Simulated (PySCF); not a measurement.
# C2H6Cm: results and run times by method

C2H6Cm has 9 atoms, and is taken here with a charge of +1 and with spin multiplicity 8, which need not be its ground state. A run at the B3LYP level (145 basis functions) needed 11 s in PySCF, on 4 threads of an Arm Neoverse V1, building on an earlier run. Every run below took under a minute.

Neighbour distances: Cm–C 2.28 Å, C–H 1.10 to 1.11 Å. Single points with forces, computed with PySCF 2.14.0. Settings: Cm Stuttgart RSC 1997 with ECP60, C def2-SVP, H def2-SVP (145 functions); unrestricted; density fitting; started from an earlier run. Each run used 4 threads of an Arm Neoverse V1.

| Method | Energy (hartree) | Wall time |
| --- | --- | --- |
| B3LYP | −718.61515 | 11 s |
| CAM-B3LYP | −718.42233 | 15 s |
| TPSSh | −718.35568 | 19 s |

No ratio to B3LYP is drawn for CAM-B3LYP or TPSSh, because of a start from an earlier run.

The B3LYP run was launched with `OMP_NUM_THREADS=4 python run.py`.

Each time is the wall time of a single run on a host shared with other jobs, which makes it rough. The results hold for the settings shown, and need not be converged.
